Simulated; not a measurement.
Timings for C3H10BN: r²SCAN, CCSD(T) and more

C3H10BN (SMILES BC(C)CN) has 15 atoms, and is taken here as neutral and with spin multiplicity 1. A run at the CCSD(T)/def2-SVP level (120 basis functions) finished in 6.3 s, on 2 threads of an Intel Xeon 6975P-C (Granite Rapids). Every run below took under ten seconds.

Neighbour distances include: C–N 1.46 Å, C–C 1.54 Å, B–C 1.56 Å, N–H 1.02 Å. Single points, run with an electronic-structure code. Each one ran with 2 threads of an Intel Xeon 6975P-C (Granite Rapids).

Method   Basis                       Energy (hartree)  Correlation energy (hartree)  Wall time  Notes
MP2      def2-TZVPP (295 functions)  −199.45068        −0.84693                      5.4 s      5 frozen orbitals
CCSD(T)  def2-SVP (120 functions)    −199.16295        −0.77854                      6.3 s      5 frozen orbitals

No ratio is drawn from the two times, since the runs differ in settings.

Another geometry was used too. Neighbour distances include: C–N 1.46 Å, C–C 1.53 to 1.54 Å, B–C 1.57 Å, N–H 1.01 to 1.02 Å. Single point, run with an electronic-structure code. Settings: def2-SVP (120 functions); no search from other starts. r²SCAN-D4 took 1.1 s on 2 threads of an Intel Xeon 6975P-C (Granite Rapids). Result: energy −199.62316 hartree, HOMO–LUMO gap 3.40 eV.

The CCSD(T)/def2-SVP run was launched with:
    dft run input.yaml --threads 2 --pin off --max-ram 5220MiB --events-out events.jsonl --progress --plain --runs-dir runs

Times are wall-clock times, each measured once on a shared host, where other jobs can slow it. The times of the program are those of a development build of December 2026. Unless noted, its times include a search for a lower state from other starts. The results hold for the settings shown, and need not be converged.
